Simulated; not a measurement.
# Timings for C4H7F3Se: r²SCAN, CCSD(T) and more

C4H7F3Se (SMILES CCC[Se]C(F)(F)F) has 15 atoms, and is taken here as neutral and with spin multiplicity 1. A run at the CCSD(T)/def2-SVP level (165 basis functions) took 2.1 min, on 4 threads of an Arm Neoverse V1. Every run below took under five minutes.

Neighbour distances: C–Se 1.96 to 1.97 Å, C–F 1.34 Å, C–C 1.52 Å, C–H 1.10 to 1.11 Å. Single points, computed with an electronic-structure code. Each one ran with 4 threads of an Arm Neoverse V1.
- MP2 (def2-TZVPP, 363 functions; 16 frozen orbitals): 16 s; energy −2855.59886 hartree, correlation energy −1.70430 hartree
- CCSD(T) (def2-SVP, 165 functions; 16 frozen orbitals): 2.1 min; energy −2854.48527 hartree, correlation energy −1.43751 hartree

No ratio is drawn from the two times, since the runs differ in settings.

Another geometry was used too. Neighbour distances: C–Se 1.96 to 1.98 Å, C–F 1.33 to 1.34 Å, C–C 1.52 Å, C–H 1.09 Å. Single point, run with an electronic-structure code. Settings: def2-SVP (165 functions); no search from other starts. r²SCAN-D4 took 3.6 s on 4 threads of an Arm Neoverse V1. Result: energy −2856.86363 hartree.

The CCSD(T)/def2-SVP run was launched with `dft run input.yaml --threads 4 --pin off --max-ram 7830MiB --events-out events.jsonl --progress --plain --runs-dir runs`.

Times are wall-clock times, each measured once on a shared host, where other jobs can slow it. The times of the program are those of a development build of December 2026. Unless noted, its times include a search for a lower state from other starts. Results belong to these settings; their convergence is not shown here.
